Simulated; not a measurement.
What PBE and CCSD(T) cost for BH3O3F

BH3O3F has 8 atoms, and is taken here with a charge of −1 and with spin multiplicity 1. A run at the CCSD(T)/def2-TZVPPD level (248 basis functions) took 48 s, on 4 threads of an AMD EPYC 9R45 (Zen 5). Every run below took under a minute.

Neighbour distances: B–F 1.47 Å, B–O 1.46 Å, O–H 0.96 Å. Single points, computed with an electronic-structure code. Hardware for each run: 4 threads of an AMD EPYC 9R45 (Zen 5).

Method     Basis                        Energy (hartree)  Correlation energy (hartree)  HOMO–LUMO gap (eV)  Wall time  Notes
PBE-D4     def2-TZVPPD (248 functions)  −352.20381        –                             –                   0.65 s
revPBE-D4  def2-TZVPPD (248 functions)  −352.46474        –                             –                   0.70 s
B97M-V     def2-TZVPPD (248 functions)  −352.47458        –                             –                   1.8 s
r²SCAN-D4  def2-TZVPPD (248 functions)  −352.40758        –                             –                   1.1 s
HF         STO-3G (28 functions)        −345.70407        –                             –                   0.10 s
B3LYP-D4   def2-TZVPPD (248 functions)  −352.58859        –                             –                   1.1 s
PBE0-D4    def2-TZVPPD (248 functions)  −352.20448        –                             6.51                1.0 s
ωB97M-V    def2-TZVPPD (248 functions)  −352.47778        –                             –                   2.4 s
B2PLYP     def2-TZVPPD (248 functions)  −352.35886        –                             –                   2.0 s      5 frozen orbitals
MP2        def2-QZVPPD (426 functions)  −352.04603        −1.19800                      –                   6.0 s      5 frozen orbitals
CCSD(T)    def2-TZVPPD (248 functions)  −351.98960        −1.15574                      –                   48 s       5 frozen orbitals

On like hardware and at like settings, ωB97M-V/def2-TZVPPD took about 1.3 times as long as B97M-V/def2-TZVPPD, B2PLYP/def2-TZVPPD about 1.1 times and CCSD(T)/def2-TZVPPD about 27 times. No ratio to B97M-V/def2-TZVPPD is drawn for MP2/def2-QZVPPD, since the runs differ in settings.

The CCSD(T)/def2-TZVPPD run was launched with:
    dft run in.yaml --threads 4 --pin off --events-out ev --progress --plain --max-ram 9574MiB

Each time is the wall time of a single run on a shared host, where other jobs can slow it. The program was a development build of December 2026, and later builds may differ in speed. Unless noted, its times include a search for a lower state from other starts. The results hold for the settings shown, and need not be converged.
